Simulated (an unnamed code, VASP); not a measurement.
# Timings for Zn12S12O: HSE06 and more

The system is a supercell of composition Zn12S12O. A run at the HSE06 level (25 atoms, 1×1×1 shifted k mesh) finished in 14 s in the unnamed code, on one NVIDIA H100 GPU and 4 threads of an AMD EPYC 7R13 (Zen 3).

Cell: 25 atoms, edges of 7.575, 7.575 and 11.362 Å, angles of 60°, 18.44 Å³ per atom. Single points with forces, populations and analysis of states, run with the unnamed code. Settings: a 1×1×1 shifted k mesh; no spin polarisation; symmetry off.

| Method | Basis | Gap (eV) | Largest force (eV/Å) | Wall time | Hardware |
| --- | --- | --- | --- | --- | --- |
| r²SCAN | PAW, 500 eV | 3.52 | 0.226 | 16 s | 4 threads, AMD EPYC 7R13 (Zen 3) |
| HSE06 | PAW, 420 eV | 4.36 | 0.522 | 14 s | 1 × NVIDIA H100 + 4 threads, AMD EPYC 7R13 (Zen 3) |

No cost ratio is given, since the runs differ in hardware and settings. At one k point in this cell, the results of HSE06 may be off.

The cell is the same as above. Single points with forces, stress and fields on a grid, computed with VASP 6.6.1. Settings: a 1×1×1 shifted k mesh; no spin polarisation; symmetry off. Hardware for each run: 1 MPI rank on a virtual AMD Turin.

| Method | Basis | Pressure (GPa) | Largest force (eV/Å) |
| --- | --- | --- | --- |
| PBEsol | PAW (O, S, Zn), 520 eV | 2.1 | 0.084 |
| r²SCAN | PAW (O, S, Zn), 580 eV | 3.4 | 0.275 |

The HSE06 run was launched with `dft run in.yaml --threads 4 --pin off --max-ram 61750MiB --runs-dir r --events-out ev --progress --plain --backend cuda --devices 0, --max-vram 37GiB`.

Times are wall-clock times, each measured once on a host shared with other jobs, which makes it rough. Other jobs may have used the GPU too. The times of the unnamed code are those of a development build of December 2026. Gaps lie between the cell's highest filled and lowest empty level on the k mesh. The 1×1×1 mesh is coarse, and a denser one would cost more. Results belong to these settings; their convergence is not shown here.
